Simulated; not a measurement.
# What HF and MP2 cost for C5H10O

C5H10O (SMILES CCCC(C)=O) has 16 atoms, and is taken here as neutral and with spin multiplicity 3, which need not be its ground state. A run at the MP2/def2-SVP level (134 basis functions) finished in 8.4 s, on 1 thread of an Arm Neoverse V1. Every run below took under a minute.

Neighbour distances: C–O 1.21 Å, C–C 1.51 to 1.53 Å, C–H 1.09 to 1.10 Å. Single points, run with an electronic-structure code. Settings: unrestricted.

| Method | Basis | Energy (hartree) | Correlation energy (hartree) | Wall time | Hardware | Notes |
| --- | --- | --- | --- | --- | --- | --- |
| HF | 3-21G (74 functions) | −268.41709 | – | 2.2 s | 1 thread, Arm Neoverse V2 |  |
| B3LYP | 6-31G* (110 functions) | −271.63974 | – | 23 s | 1 thread, Arm Neoverse V2 |  |
| MP2 | def2-SVP (134 functions) | −270.55140 | −0.83542 | 8.4 s | 1 thread, Arm Neoverse V1 | 6 frozen orbitals |

No ratio to HF/3-21G is drawn for B3LYP/6-31G* or MP2/def2-SVP, since the runs differ in hardware or settings.

The MP2/def2-SVP run was launched with `dft run job.yaml --threads 1 --pin off --max-ram 3480MiB --events-out events.jsonl --progress --plain --runs-dir runs`.

Times are wall-clock times, each measured once on a host shared with other jobs, which makes it rough. The program was a development build of December 2026, and later builds may differ in speed. Unless noted, its times include a search for a lower state from other starts. Results belong to these settings; their convergence is not shown here.
